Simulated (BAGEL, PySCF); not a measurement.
# How long does PBE0-DH take for C3H2NS?

C3H2NS (SMILES N#CC=C[S-]) has 7 atoms, and is taken here with a charge of −1 and with spin multiplicity 1. A run at the PBE0-DH/def2-TZVPPD level (233 basis functions) finished in 27 s in PySCF, on 1 thread of an Arm Neoverse V2. Every run below took under a minute.

Neighbour distances: C–S 1.68 Å, C–N 1.16 Å, C–C 1.37 to 1.38 Å, C–H 1.08 to 1.09 Å. Single points, computed with BAGEL 1.2.2. Settings: def2-SVP (84 functions); density fitting with qzvpp-jkfit. Each one ran with 1 thread of an Arm Neoverse V2.
- HF: 1.4 s; energy −566.49755 hartree, HOMO–LUMO gap 10.58 eV
- B3LYP: 6.6 s; energy −568.25164 hartree, HOMO–LUMO gap 4.52 eV
- PBE0: 5.7 s; energy −567.89484 hartree, HOMO–LUMO gap 4.89 eV

No ratio to HF is drawn for B3LYP or PBE0, because of a very short run.

The geometry is the same as above. Single point, run with PySCF 2.14.0. Settings: def2-TZVPPD (233 functions); density fitting. PBE0-DH (9 frozen orbitals) took 27 s on 1 thread of an Arm Neoverse V2. Result: energy −568.21584 hartree.

The PBE0-DH/def2-TZVPPD run was launched with `OMP_NUM_THREADS=1 python input.py`.

Times are wall-clock times, each measured once on a shared host, where other jobs can slow it. Results belong to these settings; their convergence is not shown here.
